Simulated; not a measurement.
# CuHO at 2 levels of theory: results, times and hardware

CuHO has 3 atoms, and is taken here as neutral and with spin multiplicity 1. A run at the PBE0-D4/def2-TZVP level (82 basis functions) finished in 1.4 s, on 1 thread of an Intel Xeon 6975P-C (Granite Rapids).

Neighbour distances: Cu–O 1.54 Å, Cu–H 2.00 Å, O–H 0.88 Å. Single point with forces, run with an electronic-structure code. Settings: def2-TZVP (82 functions). PBE0-D4 took 1.4 s on 1 thread of an Intel Xeon 6975P-C (Granite Rapids). Result: energy −1715.99312 hartree, dipole 3.22 D.

Another geometry was used too. Neighbour distances: Cu–O 1.54 Å, Cu–H 1.98 Å, O–H 0.90 Å. Single point with forces, run with an electronic-structure code. Settings: def2-TZVP (82 functions). PBE-D4 took 2.4 s on 1 thread of an Arm Neoverse N1. Result: energy −1716.00498 hartree, dipole 2.67 D.

The PBE0-D4 run was launched with `dft run input.yaml --threads 1 --pin off --max-ram 2560MiB --backend cpu --events-out ev --progress --plain --runs-dir out`.

Times are wall-clock times, each measured once on a shared host, where other jobs can slow it. The program was a development build of December 2026, and later builds may differ in speed. Unless noted, its times include a search for a lower state from other starts. Results belong to these settings; their convergence is not shown here.
